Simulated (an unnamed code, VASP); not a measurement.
# How long does HSE06 take for Be8Te8?

The system is an interface cell of composition Be8Te8. A run at the HSE06 level (16 atoms, 6×6×1 k mesh) needed 93 s in the unnamed code, on 4 threads of an Arm Neoverse V2.

Cell: 16 atoms, edges of 4.005, 4.005 and 26.186 Å, angles of 90°, 90° and 120°. Single points, computed with the unnamed code. Settings: plane waves to 420 eV with PAW (an earlier set); no spin polarisation. Each one ran with 4 threads of an Arm Neoverse V2.

| Method | k mesh | Gap (eV) | Largest force (eV/Å) | Wall time | Notes |
| --- | --- | --- | --- | --- | --- |
| PBE-D3(BJ) | 9×9×1 | 2.18 | 0.006 | 15 s | also forces and fields on a grid |
| HSE06 | 6×6×1 | 2.87 | – | 93 s |  |

No ratio is drawn from the two times, since the runs differ in settings.

Another structure of this composition, at the start: 16 atoms, edges of 3.986, 3.986 and 26.072 Å, angles of 90°, 90° and 120°. Relaxation of the atoms and part of the cell, computed with the unnamed code. Settings: plane waves to 500 eV with PAW (an earlier set); a 9×9×2 k mesh; no spin polarisation. r²SCAN+rVV10 took 21 s on one NVIDIA H100 GPU and 2 threads of an AMD EPYC 7R13 (Zen 3). Result: gap 2.39 eV.

Cell: 16 atoms, edges of 4.005, 4.005 and 26.186 Å, angles of 90°, 90° and 120°. Single point with forces and stress, computed with VASP 6.6.1. Settings: plane waves to 520 eV with PAW (Be, Te); a 6×6×1 k mesh; no spin polarisation; HSE06 (PRECFOCK = Fast). Result: gap 2.84 eV, largest force 0.005 eV/Å.

The HSE06 (unnamed code) run was launched with `dft run input.yaml --threads 4 --pin off --max-ram 10240MiB --backend cpu --events-out ev --progress --plain --runs-dir out`.

Times are wall-clock times, each measured once on a host shared with other jobs, which makes it rough. Other jobs may have used the GPU too. The times of the unnamed code are those of a development build of December 2026. Gaps lie between the cell's highest filled and lowest empty level on the k mesh. Results belong to these settings; their convergence is not shown here.
